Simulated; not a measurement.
# The cost of calculations on C4H12O4Ti

C4H12O4Ti (SMILES C[O][Ti]([O]C)([O]C)[O]C) has 21 atoms, and is taken here as neutral and with spin multiplicity 1. A run at the CCSD(T)/def2-TZVPP level (480 basis functions) took 55 s, on one NVIDIA H100 GPU and 4 threads of an AMD EPYC 7R13 (Zen 3). Every run below took under five minutes.

Neighbour distances: Ti–O 1.79 Å, C–O 1.39 Å, C–H 1.10 Å. Single points, computed with an electronic-structure code. Each one ran with one NVIDIA H100 GPU and 4 threads of an AMD EPYC 7R13 (Zen 3).

| Method | Basis | Energy (hartree) | Correlation energy (hartree) | HOMO–LUMO gap (eV) | Wall time | Notes |
| --- | --- | --- | --- | --- | --- | --- |
| LDA | def2-TZVPP (480 functions) | −1304.72501 | – | 4.36 | 2.1 s |  |
| BLYP-D4 | def2-TZVPP (480 functions) | −1310.33781 | – | 4.44 | 2.1 s |  |
| B97M-V | def2-TZVPP (480 functions) | −1310.09040 | – | 4.94 | 3.4 s |  |
| r²SCAN-D4 | def2-TZVPP (480 functions) | −1310.13071 | – | 4.85 | 2.7 s | also forces |
| CAM-B3LYP-D4 | def2-TZVPP (480 functions) | −1310.24949 | – | 9.48 | 3.0 s |  |
| HSE06-D4 | def2-TZVPP (480 functions) | −1309.64405 | – | 6.14 | 4.7 s |  |
| PBE0-D4 | def2-TZVPP (480 functions) | −1309.67630 | – | 6.93 | 2.5 s |  |
| B2PLYP | def2-TZVPP (480 functions) | −1309.88599 | – | – | 3.9 s | 13 frozen orbitals |
| MP2 | ANO-RCC-VTZP (467 functions) | −1313.46087 | −2.14825 | – | 98 s | 13 frozen orbitals; also forces |
| RPA@PBE | def2-TZVPP (480 functions) | −1309.81880 | −3.31442 | – | 8.0 s | 13 frozen orbitals |
| CCSD(T) | def2-TZVPP (480 functions) | −1308.90172 | −2.22646 | – | 55 s | 13 frozen orbitals |

No ratio to LDA/def2-TZVPP is drawn for the higher levels, because of different settings or a GPU on a shared host.

The CCSD(T)/def2-TZVPP run was launched with `dft run in.yaml --threads 4 --pin off --events-out ev --progress --plain --max-ram 46080MiB --backend cuda --devices 0, --max-vram 37GiB`.

Times are wall-clock times, each measured once on a host shared with other jobs, which makes it rough. Other jobs may have used the GPU too. The program was a development build of December 2026, and later builds may differ in speed. Unless noted, its times include a search for a lower state from other starts. The results hold for the settings shown, and need not be converged.
